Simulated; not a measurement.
# The cost of calculations on C2H2P

C2H2P (SMILES C1=C[PH+]=1) has 5 atoms, and is taken here with a charge of +1 and with spin multiplicity 1. A run at the r²SCAN-D4/def2-SVP level (56 basis functions) finished in 2.5 s, on 1 thread of an AMD EPYC (Zen 3). Every run below took under ten seconds.

Neighbour distances: C–P 1.81 to 1.84 Å, C–C 1.31 Å, P–H 1.43 Å, C–H 1.07 Å. Single points, computed with an electronic-structure code. Each one ran with 1 thread of an AMD EPYC (Zen 3).

| Method | Basis | Energy (hartree) | HOMO–LUMO gap (eV) | Wall time | Notes |
| --- | --- | --- | --- | --- | --- |
| r²SCAN-D4 | def2-SVP (56 functions) | −418.02983 | 2.11 | 2.5 s | no search from other starts |
| HF | STO-3G (21 functions) | −412.43625 | – | 0.42 s |  |

No ratio is drawn from the two times, since the runs differ in settings.

The r²SCAN-D4/def2-SVP run was launched with `dft run input.yaml --threads 1 --pin off --max-ram 2610MiB --events-out events.jsonl --progress --plain --runs-dir runs`.

Each time is the wall time of a single run on a host shared with other jobs, which makes it rough. The program was a development build of December 2026, and later builds may differ in speed. Unless noted, its times include a search for a lower state from other starts. Results belong to these settings; their convergence is not shown here.
